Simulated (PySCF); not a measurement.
# Timings for Si2HSCl2F3: WP04 and B3LYP

Si2HSCl2F3 (SMILES F[SiH](Cl)S[Si](F)(F)Cl) has 9 atoms, and is taken here as neutral and with spin multiplicity 1. A run at the B3LYP/def2-SVP level (137 basis functions) finished in 6.9 s in PySCF, on 1 thread of an Intel Xeon Platinum 8488C (Sapphire Rapids). Every run below took under a minute.

Neighbour distances: Si–Cl 1.97 to 1.98 Å, Si–S 2.12 to 2.16 Å, Si–F 1.59 to 1.60 Å, Si–H 1.44 Å. NMR calculation, computed with PySCF 2.14.0 (with in-house routines). Settings: pcSseg-1 (176 functions); density fitting; continuum solvent, water. WP04 took 21 s on 1 thread of an Intel Xeon Platinum 8488C (Sapphire Rapids). Result: mean H shielding 26.73 ppm, HOMO–LUMO gap 7.10 eV.

The geometry is the same as above. Single point, run with PySCF 2.14.0 (with in-house routines). Settings: def2-SVP (137 functions); density fitting; continuum solvent, water. B3LYP took 6.9 s on 1 thread of an Intel Xeon Platinum 8488C (Sapphire Rapids). Result: energy −2197.28652 hartree, HOMO–LUMO gap 7.71 eV, dipole 2.40 D.

Times are wall-clock times, each measured once on a host shared with other jobs, which makes it rough. Results belong to these settings; their convergence is not shown here.
